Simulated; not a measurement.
# Timings for Hf32O62: PBEsol and HSE06

The system is a supercell of composition Hf32O62 with a charge of +1 per cell. A run at the HSE06 level (94 atoms, 1×1×1 shifted k mesh) finished in 1.7 min, on one NVIDIA GB200 GPU and 8 threads of an Arm Neoverse V2.

Cell: 94 atoms, edges of 10.457, 10.035 and 10.083 Å, angles of 90°, 11.26 Å³ per atom. Single point with forces, populations and analysis of states, computed with an electronic-structure code. Settings: plane waves to 420 eV with PAW; a 1×1×1 shifted k mesh; spin-polarised; symmetry off. HSE06 took 1.7 min on one NVIDIA GB200 GPU and 8 threads of an Arm Neoverse V2. Result: gap 1.47 eV, largest force 0.163 eV/Å, net moment 1.00 μB.

Starting cell: 94 atoms, edges of 10.457, 10.035 and 10.083 Å, angles of 90°, 11.26 Å³ per atom. Its atoms' positions may differ from those above. Relaxation of the atoms, computed with an electronic-structure code. Further output: populations. Settings: plane waves to 420 eV with PAW; a 1×1×1 shifted k mesh; spin-polarised; symmetry off. PBEsol took 8.7 s on one NVIDIA GB200 GPU and 8 threads of an Arm Neoverse V2. Result: gap 0.61 eV, net moment 1.00 μB.

The HSE06 run was launched with `dft run in.yaml --threads 8 --pin off --max-ram 118750MiB --runs-dir r --events-out ev --progress --plain --backend cuda --devices 0, --max-vram 170GiB`.

Times are wall-clock times, each measured once on a host shared with other jobs, which makes it rough. Other jobs may have used the GPU too. The program was a development build of December 2026, and later builds may differ in speed. With spin, its times can include a search for a lower state. Gaps lie between the cell's highest filled and lowest empty level on the k mesh. Results belong to these settings; their convergence is not shown here.
